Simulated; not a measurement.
# How long does r²SCAN take for Si2PH6F2?

Si2PH6F2 (SMILES F[Si](F)([SiH3])[PH3+]) has 11 atoms, and is taken here with a charge of +1 and with spin multiplicity 1. A run at the r²SCAN-D4/def2-SVP level (112 basis functions) needed 3.0 s, on 2 threads of an Intel Xeon Platinum 8259CL (Cascade Lake). Every run below took under ten seconds.

Neighbour distances include: Si–P 2.40 Å, Si–Si 2.37 Å, Si–F 1.59 Å, P–H 1.38 Å. Single points, computed with an electronic-structure code. Hardware for each run: 2 threads of an Intel Xeon Platinum 8259CL (Cascade Lake).

| Method | Basis | Energy (hartree) | HOMO–LUMO gap (eV) | Wall time | Notes |
| --- | --- | --- | --- | --- | --- |
| r²SCAN-D4 | def2-SVP (112 functions) | −1122.84491 | 5.67 | 3.0 s | no search from other starts |
| HF | STO-3G (43 functions) | −1107.58875 | – | 0.36 s |  |

No ratio is drawn from the two times, since the runs differ in settings.

The r²SCAN-D4/def2-SVP run was launched with `dft run input.yaml --threads 2 --pin off --max-ram 4350MiB --events-out events.jsonl --progress --plain --runs-dir runs`.

Each time is the wall time of a single run on a shared host, where other jobs can slow it. The times of the program are those of a development build of December 2026. Unless noted, its times include a search for a lower state from other starts. Results belong to these settings; their convergence is not shown here.
